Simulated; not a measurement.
# How long does HSE06 take for LaAlP2?

The system is a crystal of composition LaAlP2. A run at the HSE06 level (4 atoms, 4×4×2 k mesh) took 27 s, on 4 threads of an Arm Neoverse N1. Every run below took under a minute.

Cell: 4 atoms, space group P4/mmm, edges of 4.061, 4.061 and 5.710 Å, angles of 90°, 23.54 Å³ per atom. Single points, computed with an electronic-structure code. Settings: no spin polarisation.

| Method | Basis | k mesh | Gap (eV) | Pressure (GPa) | Wall time | Hardware | Notes |
| --- | --- | --- | --- | --- | --- | --- | --- |
| PBE | PAW, 420 eV | 6×6×4 | none | – | 5.5 s | 4 threads, Arm Neoverse V2 | also bands on a path and Wannier functions |
| r²SCAN | PAW, 500 eV | 4×4×4 | none | 0.2 | 3.9 s | 4 threads, Arm Neoverse N1 | also forces and stress |
| HSE06 | PAW, 420 eV | 4×4×2 | none | 0.1 | 27 s | 4 threads, Arm Neoverse N1 | also forces and stress |

No ratio to PBE is drawn for r²SCAN or HSE06, since the runs differ in hardware and settings.

The HSE06 run was launched with `dft run input.yaml --threads 4 --pin off --max-ram 3686MiB --backend cpu --events-out ev --progress --plain --runs-dir out`.

Each time is the wall time of a single run on a host shared with other jobs, which makes it rough. The program was a development build of December 2026, and later builds may differ in speed. The 4×4×2 mesh is coarse, and a denser one would cost more. Results belong to these settings; their convergence is not shown here.
